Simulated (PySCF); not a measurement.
# C8H10S2 at 2 levels of theory: results, times and hardware

C8H10S2 (SMILES CSc1ccccc1SC) has 20 atoms, and is taken here as neutral and with spin multiplicity 1. An NMR calculation at the B3LYP/pcSseg-1 level (234 basis functions) needed 49 s in PySCF, on 1 thread of an Arm Neoverse V1. Every run below took under a minute.

Neighbour distances: C–S 1.79 to 1.82 Å, C–C 1.38 to 1.39 Å, C–H 1.08 to 1.09 Å. NMR calculations, computed with PySCF 2.14.0 (with in-house routines). Settings: pcSseg-1 (234 functions); density fitting. Each one ran with 1 thread of an Arm Neoverse V1.
- B3LYP (continuum solvent, tetrahydrofuran): 49 s; mean C shielding 67.8 ppm, mean H shielding 26.99 ppm, HOMO–LUMO gap 5.20 eV
- PBE0: 47 s; mean C shielding 73.9 ppm, mean H shielding 26.96 ppm, HOMO–LUMO gap 5.51 eV

No ratio is drawn from the two times, since the runs differ in settings.

Times are wall-clock times, each measured once on a host shared with other jobs, which makes it rough. The results hold for the settings shown, and need not be converged.
